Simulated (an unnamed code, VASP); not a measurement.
# TaN at 3 levels of theory: results, times and hardware

The system is a crystal of composition TaN. A run at the HSE06 level (4 atoms, 12×12×4 k mesh) needed 17 min in the unnamed code, on 2 threads of an Arm Neoverse V1.

Cell: 4 atoms, space group P6_3mc, edges of 3.152, 3.152 and 6.105 Å, angles of 90°, 90° and 120°, 13.13 Å³ per atom. Single points with forces, stress, bands on a path, DOS and populations, run with the unnamed code. Settings: no spin polarisation.

| Method | Basis | k mesh | Gap (eV) | Pressure (GPa) | Largest force (eV/Å) | Wall time | Hardware | Notes |
| --- | --- | --- | --- | --- | --- | --- | --- | --- |
| PBE | PAW, 420 eV | 18×18×8 | none | 0.0 | 0.003 | 55 s | 1 thread, AMD EPYC 9R45 (Zen 5) | also Bader charges |
| r²SCAN | PAW, 500 eV | 18×18×8 | none | −3.6 | 0.147 | 74 s | 1 thread, AMD EPYC 9R45 (Zen 5) | also Bader charges and fields on a grid |
| HSE06 | PAW, 420 eV | 12×12×4 | none | −5.6 | 0.297 | 17 min | 2 threads, Arm Neoverse V1 |  |

No ratio to PBE is drawn for r²SCAN or HSE06, since the runs differ in hardware or settings.

Starting cell: 4 atoms, space group P6_3mc, edges of 3.134, 3.134 and 6.089 Å, angles of 90°, 90° and 120°, 12.95 Å³ per atom. Relaxation of cell and atoms, run with VASP 6.6.1. Settings: plane waves to 600 eV with PAW (N, Ta_pv); a 12×12×6 k mesh; no spin polarisation; r²SCAN. Result: relaxed volume 13.00 Å³/atom, no gap.

The HSE06 run was launched with `dft run input.yaml --threads 2 --pin off --max-ram 5120MiB --backend cpu --events-out ev --progress --plain --runs-dir out`.

Each time is the wall time of a single run on a host shared with other jobs, which makes it rough. The unnamed code was a development build of December 2026, and later builds may differ in speed. The results hold for the settings shown, and need not be converged.
